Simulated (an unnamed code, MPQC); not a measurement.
Timings for C2HK: PW91, CCSD(T) and more

C2HK (SMILES C#[C][K]) has 4 atoms, and is taken here as neutral and with spin multiplicity 1. A run at the CCSD(T)/def2-TZVPP level (109 basis functions) needed 14 s in the unnamed code, on 1 thread of an AMD EPYC (Zen 3). Every run below took under five minutes.

Neighbour distances: K–C 2.47 Å, C–C 1.21 Å, C–H 1.06 Å. Single points, computed with MPQC 2.3.1. Settings: started from an earlier run.

Method  Basis                           Energy (hartree)  Correlation energy (hartree)  HOMO–LUMO gap (eV)  Wall time  Hardware                                                Notes
PW91    MIDI (Huzinaga) (31 functions)  −673.38440        –                             2.34                11 s       1 thread, Intel Xeon at 2.5 GHz (Skylake/Cascade Lake)
HF      def2-SVP (57 functions)         −675.25627        –                             7.87                4.2 s      1 thread, Arm Neoverse V1                               also forces
B3LYP   3-21G (37 functions)            −673.21801        –                             3.32                13 s       1 thread, Arm Neoverse V1                               also forces
PBE0    def2-SVP (57 functions)         −676.24442        –                             4.25                33 s       1 thread, Arm Neoverse V1                               also forces
MP2     def2-TZVP (101 functions)       −675.88975        −0.46537                      –                   61 s       1 thread, Arm Neoverse V1                               7 frozen orbitals; also forces

No ratio to PW91 is drawn for B3LYP/3-21G, PBE0/def2-SVP or MP2/def2-TZVP, since the runs differ in hardware and settings. A busy host probably lengthened the run of PW91.

Another geometry was used too. Neighbour distances: K–C 2.58 Å, C–C 1.23 Å, C–H 1.07 Å. Single points, computed with the unnamed code. Each run used 1 thread of an AMD EPYC (Zen 3).

Method   Basis                       Energy (hartree)  Correlation energy (hartree)  HOMO–LUMO gap (eV)  Dipole (D)  Wall time  Notes
PBE0     def2-TZVPD (119 functions)  −676.41495        –                             4.19                9.34        8.7 s      also forces
CCSD(T)  def2-TZVPP (109 functions)  −675.93575        −0.50913                      –                   –           14 s       7 frozen orbitals

No cost ratio is given, since the runs differ in settings.

The CCSD(T)/def2-TZVPP run was launched with:
    dft run input.yaml --threads 1 --pin off --max-ram 2610MiB --events-out events.jsonl --progress --plain --runs-dir runs

Each time is the wall time of a single run on a shared host, where other jobs can slow it. The unnamed code was a development build of December 2026, and later builds may differ in speed. Unless noted, its times include a search for a lower state from other starts. The results hold for the settings shown, and need not be converged.
